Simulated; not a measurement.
Timings for AlH4SO2F: PBE, CCSD(T) and more

AlH4SO2F has 9 atoms, and is taken here as neutral and with spin multiplicity 1. A run at the CCSD(T)/def2-TZVPP level (233 basis functions) finished in 2.5 min, on 4 threads of an Arm Neoverse V1.

Neighbour distances include: Al–S 2.28 Å, Al–F 1.96 Å, Al–O 1.69 Å, S–H 1.34 Å. Single points, run with an electronic-structure code. Each run used 4 threads of an Arm Neoverse V1.

Method     Basis                       Energy (hartree)  Correlation energy (hartree)  HOMO–LUMO gap (eV)  Wall time  Notes
LDA        def2-TZVPP (233 functions)  −889.50141        –                             –                   1.2 s
PBE-D4     def2-TZVPP (233 functions)  −893.08544        –                             –                   2.0 s
B97M-V     def2-TZVPP (233 functions)  −893.39622        –                             –                   8.5 s
r²SCAN-D4  def2-TZVPP (233 functions)  −893.48185        –                             –                   4.1 s
HF         STO-3G (37 functions)       −880.31824        –                             –                   0.15 s
B3LYP-D4   def2-TZVPP (233 functions)  −893.69648        –                             –                   4.1 s
PBE0-D4    def2-TZVPP (233 functions)  −893.13799        –                             8.23                3.5 s
ωB97M-V    def2-TZVPP (233 functions)  −893.53577        –                             –                   12 s
B2PLYP     def2-TZVPP (233 functions)  −893.25503        –                             –                   7.5 s      13 frozen orbitals
MP2        def2-QZVPP (431 functions)  −892.39690        −1.10831                      –                   32 s       13 frozen orbitals
RPA@PBE    def2-TZVPP (233 functions)  −892.77327        −1.57838                      –                   8.0 s      13 frozen orbitals
CCSD(T)    def2-TZVPP (233 functions)  −892.33740        −1.07986                      –                   2.5 min    13 frozen orbitals

On like hardware and at like settings, r²SCAN-D4/def2-TZVPP took about 2.0 times as long as PBE-D4/def2-TZVPP, ωB97M-V/def2-TZVPP about 5.8 times and CCSD(T)/def2-TZVPP about 74 times. No ratio to PBE-D4/def2-TZVPP is drawn for some of the others, because of different settings or possibly different loads on the hosts.

The CCSD(T)/def2-TZVPP run was launched with:
    dft run in.yaml --threads 4 --pin off --events-out ev --progress --plain --max-ram 9574MiB

Times are wall-clock times, each measured once on a host shared with other jobs, which makes it rough. The program was a development build of December 2026, and later builds may differ in speed. Unless noted, its times include a search for a lower state from other starts. The results hold for the settings shown, and need not be converged.
